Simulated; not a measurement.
CH4BN at 8 levels of theory: results, times and hardware

CH4BN has 7 atoms, and is taken here with a charge of +1 and with spin multiplicity 2. A run at the CCSD(T)/def2-TZVPP level (149 basis functions) needed 51 s, on 2 threads of an Arm Neoverse V1. Every run below took under a minute.

Neighbour distances: C–N 1.24 Å, B–N 1.35 Å, C–H 1.09 Å, B–H 1.20 Å. Single points, run with an electronic-structure code. Settings: unrestricted. Hardware for each run: 2 threads of an Arm Neoverse V1.

Method     Basis                       Energy (hartree)  Correlation energy (hartree)  Wall time  Notes
PBE-D4     def2-TZVPP (149 functions)  −119.61051        –                             5.5 s
r²SCAN-D4  def2-TZVPP (149 functions)  −119.70019        –                             7.0 s
B3LYP-D4   def2-TZVPP (149 functions)  −119.78737        –                             4.2 s
PBE0-D4    def2-TZVPP (149 functions)  −119.62035        –                             4.2 s
ωB97M-V    def2-TZVPP (149 functions)  −119.70950        –                             21 s
B2PLYP     def2-TZVPP (149 functions)  −119.66347        –                             7.5 s      3 frozen orbitals
MP2        def2-QZVPP (291 functions)  −119.47221        −0.42598                      29 s       3 frozen orbitals
CCSD(T)    def2-TZVPP (149 functions)  −119.50036        −0.45987                      51 s       3 frozen orbitals

No ratio to PBE-D4/def2-TZVPP is drawn for the higher levels, because of different settings or searches for a lower state.

The CCSD(T)/def2-TZVPP run was launched with:
    dft run in.yaml --threads 2 --pin off --events-out ev --progress --plain --max-ram 4352MiB

Each time is the wall time of a single run on a shared host, where other jobs can slow it. The program was a development build of December 2026, and later builds may differ in speed. Unless noted, its times include a search for a lower state from other starts. The results hold for the settings shown, and need not be converged.
